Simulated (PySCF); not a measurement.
# The cost of calculations on C5H7NO2

C5H7NO2 (SMILES COC1(C)OC1C#N) has 15 atoms, and is taken here as neutral and with spin multiplicity 1. An NMR calculation at the PBE0/pcSseg-1 level (171 basis functions) needed 22 s in PySCF, on 1 thread of an Arm Neoverse V1. Every run below took under a minute.

Neighbour distances: C–O 1.38 to 1.42 Å, C–N 1.14 Å, C–C 1.43 to 1.51 Å, C–H 1.09 Å. NMR calculations, run with PySCF 2.14.0 (with in-house routines). Settings: pcSseg-1 (171 functions); density fitting.
- revPBE: 48 s on 1 thread of an Arm Neoverse N1; mean C shielding 117.7 ppm, mean H shielding 29.10 ppm, HOMO–LUMO gap 5.68 eV
- PBE0 (also field gradients): 22 s on 1 thread of an Arm Neoverse V1; mean C shielding 121.8 ppm, mean H shielding 29.08 ppm, HOMO–LUMO gap 8.29 eV

No ratio is drawn from the two times, since the runs differ in hardware and settings.

Each time is the wall time of a single run on a shared host, where other jobs can slow it. The results hold for the settings shown, and need not be converged.
